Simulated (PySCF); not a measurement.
# What PBE and B3LYP cost for C15H13FO3

C15H13FO3 (SMILES COc1cc(C=O)ccc1OCc1ccccc1F) has 32 atoms, and is taken here as neutral and with spin multiplicity 1. An NMR calculation at the B3LYP/pcSseg-1 level (388 basis functions) needed 8.9 min in PySCF, on 1 thread of an Intel Xeon Platinum 8259CL (Cascade Lake).

Neighbour distances: C–F 1.35 Å, C–O 1.21 to 1.41 Å, C–C 1.38 to 1.51 Å, C–H 1.08 to 1.11 Å. NMR calculations, computed with PySCF 2.14.0 (with in-house routines). Settings: pcSseg-1 (388 functions); density fitting. Each run used 1 thread of an Intel Xeon Platinum 8259CL (Cascade Lake).

| Method | Mean C shielding (ppm) | Mean H shielding (ppm) | HOMO–LUMO gap (eV) | Wall time |
| --- | --- | --- | --- | --- |
| PBE | 53.8 | 24.93 | 3.02 | 12 min |
| B3LYP | 50.4 | 25.13 | 4.51 | 8.9 min |
| PBE0 | 56.3 | 24.94 | 4.89 | 9.8 min |

No ratio to PBE is drawn for B3LYP or PBE0, because of possibly different loads on the hosts. A busy host probably lengthened the runs of PBE, B3LYP and PBE0.

Each time is the wall time of a single run on a host shared with other jobs, which makes it rough. The results hold for the settings shown, and need not be converged.
